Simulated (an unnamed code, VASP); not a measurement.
Timings for PbO: PBE, G₀W₀@PBE and more

The system is a crystal of composition PbO. A run at the G₀W₀@PBE level (4 atoms, 6×6×4 k mesh) needed 14 min in the unnamed code, on 2 threads of an Intel Xeon at 2.5 GHz (Skylake/Cascade Lake).

Cell: 4 atoms, space group P6_3/mmc, edges of 4.260, 4.260 and 5.277 Å, angles of 90°, 90° and 120°, 20.74 Å³ per atom. Single points, computed with the unnamed code. Settings: no spin polarisation.

Method    Basis        k mesh   Gap (eV)  Pressure (GPa)  Wall time  Hardware                                                 Notes
PBE       PAW, 420 eV  12×12×6  1.28      2.4             14 s       2 threads, Arm Neoverse N1                               also forces, stress, bands on a path and fields on a grid
r²SCAN    PAW, 500 eV  6×6×4    1.58      0.0             3.2 s      2 threads, Arm Neoverse V2                               also forces and stress
HSE06     PAW, 420 eV  6×6×4    1.95      0.2             3.4 min    2 threads, Arm Neoverse N1                               also forces, stress, bands on a path and fields on a grid
PBE0      PAW, 420 eV  6×6×4    2.58      0.2             3.4 min    2 threads, Arm Neoverse N1                               also forces, stress and bands on a path
G₀W₀@LDA  PAW, 420 eV  6×6×4    1.59      –               14 min     2 threads, Intel Xeon at 2.5 GHz (Skylake/Cascade Lake)  311 empty bands; screening to 140 eV; contour deformation
G₀W₀@PBE  PAW, 420 eV  6×6×4    1.46      –               14 min     2 threads, Intel Xeon at 2.5 GHz (Skylake/Cascade Lake)  311 empty bands; screening to 140 eV; contour deformation

No ratio to PBE is drawn for the higher levels, since the runs differ in hardware or settings. The 1.59 eV of G₀W₀@LDA is a quasiparticle gap; its starting point has 1.22 eV.

Starting cell: 4 atoms, space group P6_3/mmc, edges of 4.304, 4.304 and 5.333 Å, angles of 90°, 90° and 120°, 21.39 Å³ per atom. Relaxations of cell and atoms, computed with VASP 6.6.1. Settings: plane waves to 600 eV with PAW (O, Pb_d); a 6×6×4 k mesh; no spin polarisation. Hardware for each run: 1 MPI rank on an Intel Xeon Platinum 8488C (Sapphire Rapids).

Method  Relaxed volume (Å³/atom)  Gap (eV)
PBEsol  20.38                     1.19
r²SCAN  20.78                     1.58

The cell relaxes to 20.78 Å³ per atom with r²SCAN, against 20.38 with PBEsol.

The G₀W₀@PBE run was launched with:
    dft run input.yaml --threads 2 --pin off --max-ram 3686MiB --backend cpu --events-out ev --progress --plain --runs-dir out

Times are wall-clock times, each measured once on a shared host, where other jobs can slow it. The unnamed code was a development build of December 2026, and later builds may differ in speed. Gaps are read on the k mesh, which can miss the band edges. The results hold for the settings shown, and need not be converged.
